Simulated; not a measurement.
# What PBE and r²SCAN cost for W4Mo

The system is a crystal of composition W4Mo. A run at the r²SCAN level (5 atoms, 10×10×10 k mesh) took 56 s, on 1 thread of an AMD EPYC 7R43 (Zen 3). Every run below took under five minutes.

Cell: 5 atoms, space group I4/m, edges of 5.270 Å, angles of 95.2°, 95.2° and 144.8°, 16.07 Å³ per atom. Single points with forces and stress, computed with an electronic-structure code. Settings: a 10×10×10 k mesh; no spin polarisation. Hardware for each run: 1 thread of an AMD EPYC 7R43 (Zen 3).
- PBE (plane waves to 420 eV with PAW; also bands on a path, DOS, Bader charges, populations and fields on a grid): 2.5 min; no gap, pressure 0.0 GPa, largest force 0.003 eV/Å
- r²SCAN (plane waves to 500 eV with PAW): 56 s; no gap, pressure −4.0 GPa, largest force 0.010 eV/Å

No ratio is drawn from the two times, since the runs differ in settings.

The r²SCAN run was launched with `dft run input.yaml --threads 1 --pin off --max-ram 2560MiB --backend cpu --events-out ev --progress --plain --runs-dir out`.

Times are wall-clock times, each measured once on a host shared with other jobs, which makes it rough. The times of the program are those of a development build of December 2026. The results hold for the settings shown, and need not be converged.
